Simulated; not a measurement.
# CH2ClFGa at 2 levels of theory: results, times and hardware

CH2ClFGa (SMILES [F][GaH][CH]Cl) has 6 atoms, and is taken here as neutral and with spin multiplicity 2. A run at the r²SCAN-D4/def2-SVP level (88 basis functions) took 2.4 s, on 2 threads of an Intel Xeon Platinum 8259CL (Cascade Lake). Every run below took under ten seconds.

Neighbour distances include: Ga–F 1.74 Å, Ga–C 1.97 Å, C–Cl 1.69 Å, Ga–H 1.54 Å. Single points, run with an electronic-structure code. Settings: unrestricted. Each run used 2 threads of an Intel Xeon Platinum 8259CL (Cascade Lake).

| Method | Basis | Energy (hartree) | Wall time | Notes |
| --- | --- | --- | --- | --- |
| r²SCAN-D4 | def2-SVP (88 functions) | −2523.58396 | 2.4 s | no search from other starts |
| HF | STO-3G (39 functions) | −2492.08665 | 7.8 s |  |

No ratio is drawn from the two times, since the runs differ in settings. ⟨S²⟩ of the unrestricted determinant reaches 1.57, against 0.75 for a pure spin state.

The r²SCAN-D4/def2-SVP run was launched with `dft run input.yaml --threads 2 --pin off --max-ram 4350MiB --events-out events.jsonl --progress --plain --runs-dir runs`.

Each time is the wall time of a single run on a host shared with other jobs, which makes it rough. The program was a development build of December 2026, and later builds may differ in speed. Unless noted, its times include a search for a lower state from other starts. Results belong to these settings; their convergence is not shown here.
